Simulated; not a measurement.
# How long does PBE0 take for C8H24HfN4?

C8H24HfN4 has 37 atoms, and is taken here with a charge of +1 and with spin multiplicity 2. A run at the PBE0-D4/def2-SVP level (320 basis functions) finished in 96 s, on 4 threads of an Arm Neoverse V1. Every run below took under ten minutes.

Neighbour distances: Hf–N 2.06 to 2.07 Å, Hf–C 3.00 to 3.05 Å, C–N 1.44 to 1.45 Å, C–H 1.10 to 1.11 Å. Single points, computed with an electronic-structure code. Settings: def2-SVP (320 functions); unrestricted; no search from other starts; core potential. Hardware for each run: 4 threads of an Arm Neoverse V1.
- PBE-D4 (started from an earlier run): 19 s; energy −585.11910 hartree
- PBE0-D4: 96 s; energy −585.13867 hartree

No ratio is drawn from the two times, since the runs differ in settings.

The starting geometry is the same as above. Geometry optimisation, computed with an electronic-structure code. Settings: def2-SVP (320 functions); unrestricted; no search from other starts; core potential. r²SCAN-D4 took 8.9 min on 4 threads of an Arm Neoverse V1. Result: energy −585.49207 hartree.

The PBE0-D4 run was launched with `dft run in.yaml --threads 4 --pin off --events-out ev --progress --plain --max-ram 6963MiB`.

Times are wall-clock times, each measured once on a shared host, where other jobs can slow it. The program was a development build of December 2026, and later builds may differ in speed. Results belong to these settings; their convergence is not shown here.
